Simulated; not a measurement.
# GaSi2H4F: results and run times by method

GaSi2H4F has 8 atoms, and is taken here as neutral and with spin multiplicity 1. A run at the r²SCAN-D4/def2-SVP level (102 basis functions) finished in 0.96 s, on 2 threads of an Intel Xeon 6975P-C (Granite Rapids).

Neighbour distances: Ga–Si 2.40 to 2.54 Å, Ga–F 1.89 Å, Ga–H 1.66 Å, Si–H 1.49 to 1.52 Å. Single points, run with an electronic-structure code. Hardware for each run: 2 threads of an Intel Xeon 6975P-C (Granite Rapids).

| Method | Basis | Energy (hartree) | HOMO–LUMO gap (eV) | Wall time | Notes |
| --- | --- | --- | --- | --- | --- |
| r²SCAN-D4 | def2-SVP (102 functions) | −2605.37261 | 1.62 | 0.96 s | no search from other starts |
| HF | STO-3G (45 functions) | −2572.28211 | – | 0.18 s |  |

No cost ratio is given, since the runs differ in settings.

The r²SCAN-D4/def2-SVP run was launched with `dft run input.yaml --threads 2 --pin off --max-ram 4350MiB --events-out events.jsonl --progress --plain --runs-dir runs`.

Times are wall-clock times, each measured once on a host shared with other jobs, which makes it rough. The times of the program are those of a development build of December 2026. Unless noted, its times include a search for a lower state from other starts. Results belong to these settings; their convergence is not shown here.
